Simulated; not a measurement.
BSiN2H3: results and run times by method

BSiN2H3 (SMILES BN=[Si]=N) has 7 atoms, and is taken here as neutral and with spin multiplicity 1. A run at the r²SCAN-D4/def2-SVP level (75 basis functions) finished in 4.8 s, on 1 thread of an Intel Xeon at 2.5 GHz (Skylake/Cascade Lake). Every run below took under ten seconds.

Neighbour distances: Si–N 1.61 Å, B–N 1.39 Å, N–H 1.01 Å, B–H 1.18 Å. Single points, run with an electronic-structure code. Each one ran with 1 thread of an Intel Xeon at 2.5 GHz (Skylake/Cascade Lake).

Method     Basis                    Energy (hartree)  Wall time  Notes
r²SCAN-D4  def2-SVP (75 functions)  −425.29930        4.8 s      no search from other starts
HF         STO-3G (27 functions)    −419.05989        1.0 s

No cost ratio is given, since the runs differ in settings. A busy host probably lengthened the run of r²SCAN-D4/def2-SVP.

The r²SCAN-D4/def2-SVP run was launched with:
    dft run input.yaml --threads 1 --pin off --max-ram 2610MiB --events-out events.jsonl --progress --plain --runs-dir runs

Times are wall-clock times, each measured once on a host shared with other jobs, which makes it rough. The program was a development build of December 2026, and later builds may differ in speed. Unless noted, its times include a search for a lower state from other starts. The results hold for the settings shown, and need not be converged.
